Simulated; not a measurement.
CH5AlFNSSi: results and run times by method

CH5AlFNSSi (SMILES FC1(S)[NH][AlH][SiH2]1) has 11 atoms, and is taken here as neutral and with spin multiplicity 1. A geometry optimisation at the PBE0-D4/def2-SVP level (121 basis functions) needed 2.1 min, on 2 threads of an Intel Xeon Platinum 8259CL (Cascade Lake). Every run below took under five minutes.

Neighbour distances at the start include: Al–Si 2.29 Å, C–S 1.79 Å, Si–C 1.89 Å, Al–N 1.93 Å. Geometry optimisations, computed with an electronic-structure code. Settings: def2-SVP (121 functions).

Method   Energy (hartree)  Dipole (D)  Wall time  Hardware
PBE      −1124.71108       1.39        67 s       2 threads, Arm Neoverse V1
PBE0-D4  −1124.81174       1.66        2.1 min    2 threads, Intel Xeon Platinum 8259CL (Cascade Lake)

No ratio is drawn from the two times, since the runs differ in hardware and settings.

The PBE0-D4 run was launched with:
    dft run input.yaml --threads 2 --pin off --max-ram 3072MiB --backend cpu --events-out ev --progress --plain --runs-dir out

Times are wall-clock times, each measured once on a host shared with other jobs, which makes it rough. The program was a development build of December 2026, and later builds may differ in speed. Unless noted, its times include a search for a lower state from other starts. Results belong to these settings; their convergence is not shown here.
